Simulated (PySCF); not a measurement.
# How long does PBE0 take for C7H10N2?

C7H10N2 (SMILES Cc1ccnn1C1CC1) has 19 atoms, and is taken here as neutral and with spin multiplicity 1. An NMR calculation at the PBE0/pcSseg-1 level (203 basis functions) needed 28 s in PySCF, on 1 thread of an AMD EPYC 7R43 (Zen 3). Every run below took under a minute.

Neighbour distances: N–N 1.33 Å, C–N 1.32 to 1.43 Å, C–C 1.39 to 1.50 Å, C–H 1.09 to 1.10 Å. NMR calculations, computed with PySCF 2.14.0 (with in-house routines). Settings: pcSseg-1 (203 functions); density fitting. Each one ran with 1 thread of an AMD EPYC 7R43 (Zen 3).

| Method | Mean C shielding (ppm) | Mean H shielding (ppm) | HOMO–LUMO gap (eV) | Wall time | Notes |
| --- | --- | --- | --- | --- | --- |
| B97-2 | 120.4 | 28.62 | 6.96 | 26 s |  |
| PBE0 | 119.7 | 28.33 | 7.27 | 28 s | continuum solvent, water |

No ratio is drawn from the two times, since the runs differ in settings.

Each time is the wall time of a single run on a shared host, where other jobs can slow it. Results belong to these settings; their convergence is not shown here.
